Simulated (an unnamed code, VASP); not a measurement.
# How long does B3LYP take for TaN?

The system is a crystal of composition TaN. A run at the B3LYP level (2 atoms, 5×5×5 k mesh) finished in 33 s in the unnamed code, on one NVIDIA H100 GPU and 2 threads of an AMD EPYC 7R13 (Zen 3).

Cell: 2 atoms, space group Pm-3m, edges of 2.732 Å, angles of 90°, 10.20 Å³ per atom. Single points with forces and stress, run with the unnamed code.

| Method | Basis | k mesh | Gap (eV) | Pressure (GPa) | Net moment (μB) | Wall time | Hardware | Notes |
| --- | --- | --- | --- | --- | --- | --- | --- | --- |
| PBE | PAW, 420 eV | 10×10×10 | none | 6.0 | – | 1.0 s | 1 thread, Intel Xeon at 2.3 GHz | no spin polarisation |
| r²SCAN+U | PAW, 500 eV | 7×7×7 | none | 2.7 | 0.19 | 1.2 s | 2 threads, AMD EPYC 9R45 (Zen 5) | U = 1 eV on Ta; spin-polarised; also populations |
| HF | PAW, 420 eV | 5×5×5 | none | 7.3 | – | 7.9 s | 1 × NVIDIA H100 + 2 threads, AMD EPYC 7R13 (Zen 3) | no spin polarisation |
| B3LYP | PAW, 420 eV | 5×5×5 | none | 11.3 | – | 33 s | 1 × NVIDIA H100 + 2 threads, AMD EPYC 7R13 (Zen 3) | no spin polarisation |
| PBE0 | PAW, 420 eV | 5×5×5 | none | −0.4 | – | 16 s | 1 × NVIDIA H100 + 2 threads, AMD EPYC 7R13 (Zen 3) | no spin polarisation |
| PBEsol0 | PAW, 420 eV | 5×5×5 | none | −7.7 | – | 11 s | 1 × NVIDIA H100 + 2 threads, AMD EPYC 7R13 (Zen 3) | no spin polarisation |

No ratio to PBE is drawn for the higher levels, since the runs differ in hardware and settings.

The cell is the same as above. Single points, computed with VASP 6.6.1. Settings: plane waves to 520 eV with PAW (N, Ta_pv).

| Method | k mesh | Gap (eV) | Pressure (GPa) | Net moment (μB) | Hardware | Notes |
| --- | --- | --- | --- | --- | --- | --- |
| PBE | 10×10×10 | none | 6.8 | – | 1 MPI rank, AMD EPYC 9R45 (Zen 5) | no spin polarisation; also fields on a grid |
| r²SCAN+U | 7×7×7 | none | 6.6 | 0.19 | 1 MPI rank, Intel Xeon 6975P-C (Granite Rapids) | U = 1 eV on Ta; spin-polarised; also populations |
| HF | 5×5×5 | none | 3.1 | – | 1 MPI rank, Intel Xeon Platinum 8259CL (Cascade Lake) | no spin polarisation |
| HSE06 | 5×5×5 | none | −1.6 | – | 1 MPI rank, Intel Xeon Platinum 8259CL (Cascade Lake) | no spin polarisation |

The starting cell is the same as above. Relaxations of cell and atoms, run with the unnamed code. Settings: plane waves to 420 eV with PAW; no spin polarisation.

| Method | k mesh | Relaxed volume (Å³/atom) | Gap (eV) | Wall time | Hardware | Notes |
| --- | --- | --- | --- | --- | --- | --- |
| PBEsol | 10×10×10 | 10.06 | none | 4.4 s | 2 threads, Arm Neoverse V2 | also fields on a grid |
| B3LYP | 5×5×5 | 10.54 | none | 2.2 min | 1 × NVIDIA H100 + 2 threads, AMD EPYC 7R13 (Zen 3) |  |

No ratio is drawn from the two times, since the runs differ in hardware and settings.

Each step of the HSE06 run was launched with `mpirun -np 1 vasp_std > vasp.out`.

Each time is the wall time of a single run on a shared host, where other jobs can slow it. Other jobs may have used the GPU too. The unnamed code was a development build of December 2026, and later builds may differ in speed. The 5×5×5 mesh is coarse, and a denser one would cost more. Some runs may not have reached the lowest state. The results hold for the settings shown, and need not be converged.
